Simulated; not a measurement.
# CH2FLiSi: results and run times by method

CH2FLiSi (SMILES C=[Si+][Li-][F]) has 6 atoms, and is taken here as neutral and with spin multiplicity 1. A run at the r²SCAN-D4/def2-SVP level (65 basis functions) finished in 6.3 s, on 1 thread of an Intel Xeon at 2.5 GHz (Skylake/Cascade Lake). Every run below took under ten seconds.

Neighbour distances: Si–C 1.76 Å, Li–Si 2.59 Å, Li–F 1.58 Å, C–H 1.08 Å. Single points, computed with an electronic-structure code. Each one ran with 1 thread of an Intel Xeon at 2.5 GHz (Skylake/Cascade Lake).
- r²SCAN-D4 (def2-SVP, 65 functions; no search from other starts): 6.3 s; energy −435.82891 hartree
- HF (STO-3G, 26 functions): 1.2 s; energy −429.43515 hartree

No cost ratio is given, since the runs differ in settings. A busy host probably lengthened the run of r²SCAN-D4/def2-SVP.

The r²SCAN-D4/def2-SVP run was launched with `dft run input.yaml --threads 1 --pin off --max-ram 2610MiB --events-out events.jsonl --progress --plain --runs-dir runs`.

Times are wall-clock times, each measured once on a host shared with other jobs, which makes it rough. The times of the program are those of a development build of December 2026. Unless noted, its times include a search for a lower state from other starts. Results belong to these settings; their convergence is not shown here.
